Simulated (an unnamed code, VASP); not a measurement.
# MoBiP3: results and run times by method

The system is a crystal of composition MoBiP3. A relaxation of cell and atoms at the r²SCAN+rVV10 level (10 atoms, 4×4×4 k mesh) needed 1.7 min in the unnamed code, on 4 threads of an Arm Neoverse V1.

Starting cell: 10 atoms, space group R3c, edges of 6.197 Å, angles of 66.5°, 19.20 Å³ per atom. Relaxation of cell and atoms, run with the unnamed code. Settings: plane waves to 500 eV with PAW; a 4×4×4 k mesh; no spin polarisation. r²SCAN+rVV10 took 1.7 min on 4 threads of an Arm Neoverse V1. Result: relaxed volume 19.72 Å³/atom, no gap.

The cell is the same as at the start above. Single point with forces and stress, run with VASP 6.6.1. Settings: plane waves to 500 eV with PAW (Bi_d, Mo_sv, P); a 4×4×4 k mesh; no spin polarisation; PBEsol. Result: no gap, pressure 0.1 GPa, largest force 0.007 eV/Å.

The r²SCAN+rVV10 run was launched with `dft run input.yaml --threads 4 --pin off --max-ram 4608MiB --backend cpu --events-out ev --progress --plain --runs-dir out`.

Times are wall-clock times, each measured once on a host shared with other jobs, which makes it rough. The unnamed code was a development build of December 2026, and later builds may differ in speed. Results belong to these settings; their convergence is not shown here.
